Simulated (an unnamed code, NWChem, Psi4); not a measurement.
The cost of calculations on F2

F2 has 2 atoms, and is taken here as neutral and with spin multiplicity 1. A run at the CCSD(T)/cc-pVQZ level (110 basis functions) took 2.7 s in the unnamed code, on one NVIDIA H100 GPU and 5 threads of an AMD EPYC 7R13 (Zen 3).

Neighbour distances: F–F 1.42 Å. Single points, run with the unnamed code.

Method    Basis                    Energy (hartree)  Correlation energy (hartree)  Wall time  Hardware                                            Notes
PBE       cc-pVDZ (28 functions)   −199.33576        –                             0.81 s     1 thread, AMD EPYC 7R13 (Zen 3)                     unrestricted
r²SCAN    cc-pVDZ (28 functions)   −199.43364        –                             1.1 s      1 thread, AMD EPYC 7R13 (Zen 3)                     unrestricted
HF        cc-pVDZ (28 functions)   −198.69686        –                             0.31 s     1 thread, AMD EPYC 7R13 (Zen 3)                     unrestricted
B3LYP     cc-pVDZ (28 functions)   −199.51325        –                             0.64 s     1 thread, AMD EPYC 7R13 (Zen 3)                     unrestricted
PBE0      cc-pVDZ (28 functions)   −199.32473        –                             0.89 s     1 thread, AMD EPYC 7R13 (Zen 3)                     unrestricted
ωB97M-V   cc-pVDZ (28 functions)   −199.46486        –                             1.5 s      1 thread, AMD EPYC 7R13 (Zen 3)                     unrestricted
B2PLYP    cc-pVDZ (28 functions)   −199.37282        –                             1.4 s      1 thread, AMD EPYC 7R13 (Zen 3)                     2 frozen orbitals; unrestricted
RPA@PBE   cc-pVDZ (28 functions)   −199.24753        −0.57681                      1.3 s      1 thread, AMD EPYC 7R13 (Zen 3)                     2 frozen orbitals; unrestricted
CCSD(T)   cc-pVDZ (28 functions)   −199.09664        −0.39978                      1.8 s      1 thread, AMD EPYC 7R13 (Zen 3)                     2 frozen orbitals; unrestricted
CCSD(T)   cc-pVQZ (110 functions)  −199.35721        −0.57833                      2.7 s      1 × NVIDIA H100 + 5 threads, AMD EPYC 7R13 (Zen 3)  2 frozen orbitals; unrestricted
CCSDT(Q)  cc-pVDZ (28 functions)   −199.09964        −0.40278                      18 s       1 thread, AMD EPYC 7R13 (Zen 3)                     2 frozen orbitals; unrestricted
CCSDTQ    cc-pVDZ (28 functions)   −199.09962        −0.40275                      99 s       1 × NVIDIA H100 + 2 threads, AMD EPYC 7R13 (Zen 3)  2 frozen orbitals; unrestricted
full CI   STO-3G (10 functions)    −196.04919        –                             0.16 s     1 thread, AMD EPYC 7R13 (Zen 3)                     2 frozen orbitals

No ratio to PBE/cc-pVDZ is drawn for the higher levels, because of different hardware or settings or searches for a lower state. ⟨S²⟩ of the unrestricted determinant reaches 0.39, against 0.00 for a pure spin state. CCSDTQ/cc-pVDZ lies 2.98 millihartree below CCSD(T)/cc-pVDZ. The T1 diagnostic reaches 0.071, so coupled cluster is less dependable here than usual. A busy host probably lengthened the runs of CCSDT(Q)/cc-pVDZ and CCSDTQ/cc-pVDZ.

Neighbour distances at the start: F–F 1.20 Å. Geometry optimisations, computed with the unnamed code. Settings: def2-TZVPD (80 functions).

Method     Energy (hartree)  Correlation energy (hartree)  Wall time  Hardware
PBE-D4     −199.42491        –                             4.7 s      1 thread, Arm Neoverse V1
r²SCAN-D4  −199.51853        –                             7.7 s      1 thread, Arm Neoverse V1
BHLYP-D4   −199.51598        –                             5.5 s      1 thread, Arm Neoverse V1
MP2        −199.28705        −0.52072                      5.0 s      1 thread, Intel Xeon Platinum 8488C (Sapphire Rapids)
CCSD(T)    −199.31017        −0.54618                      62 s       1 thread, Arm Neoverse V1

No ratio to PBE-D4 is drawn for the higher levels, because of different hardware or possibly different numbers of steps. Some correlated runs don't start from the lowest Hartree–Fock determinant.

Another geometry was used too. Neighbour distances: F–F 1.38 Å. Single points, run with Psi4 1.11. Settings: cc-pVTZ (60 functions).

Method      Energy (hartree)  Correlation energy (hartree)  HOMO–LUMO gap (eV)  Hardware                                             Notes
PBE         −199.40814        –                             4.17                1 thread, Intel Xeon Platinum 8259CL (Cascade Lake)
TPSS        −199.60601        –                             4.60                1 thread, Intel Xeon Platinum 8259CL (Cascade Lake)
HF          −198.75601        –                             21.25               1 thread, Intel Xeon 6975P-C (Granite Rapids)
PBE0        −199.39538        –                             8.41                1 thread, Intel Xeon Platinum 8259CL (Cascade Lake)
DSD-PBEP86  −199.33308        –                             –                   1 thread, Intel Xeon 6975P-C (Granite Rapids)        2 frozen orbitals; density fitting for correlation
MP2         −199.27430        −0.51829                      –                   1 thread, Intel Xeon Platinum 8259CL (Cascade Lake)  2 frozen orbitals
MP3         −199.27305        −0.51703                      –                   1 thread, Intel Xeon 6975P-C (Granite Rapids)        2 frozen orbitals
CCSD(T)     −199.29514        −0.53913                      –                   1 thread, Intel Xeon Platinum 8259CL (Cascade Lake)  2 frozen orbitals

MP2 gives 96 % of the correlation energy of CCSD(T).

The geometry is the same as just above. Single points, computed with NWChem 7.3.0. Settings: cc-pVTZ (60 functions). Hardware for each run: 1 thread of an Intel Xeon 6975P-C (Granite Rapids).

Method   Energy (hartree)  Correlation energy (hartree)  HOMO–LUMO gap (eV)  Notes
PBE      −199.40814        –                             4.17                also forces
r²SCAN   −199.50512        –                             5.07                also forces
HF       −198.75601        –                             –                   also forces
B3LYP    −199.58605        –                             7.59                also forces
B2PLYP   −199.48127        –                             –                   2 frozen orbitals
MP2      −199.27430        −0.51829                      –                   2 frozen orbitals; also forces
MP3      −199.27305        −0.51703                      –                   2 frozen orbitals
CCSD(T)  −199.29514        −0.53913                      –                   2 frozen orbitals

MP2 gives 96 % of the correlation energy of CCSD(T).

The CCSD(T)/cc-pVQZ run was launched with:
    dft run in.yaml --threads 5 --pin off --events-out ev --progress --plain --max-ram 130560MiB --backend cuda --devices 0, --max-vram 75GiB

Each time is the wall time of a single run on a host shared with other jobs, which makes it rough. Other jobs may have used the GPU too. The unnamed code was a development build of December 2026, and later builds may differ in speed. Unless noted, its times include a search for a lower state from other starts. Results belong to these settings; their convergence is not shown here.
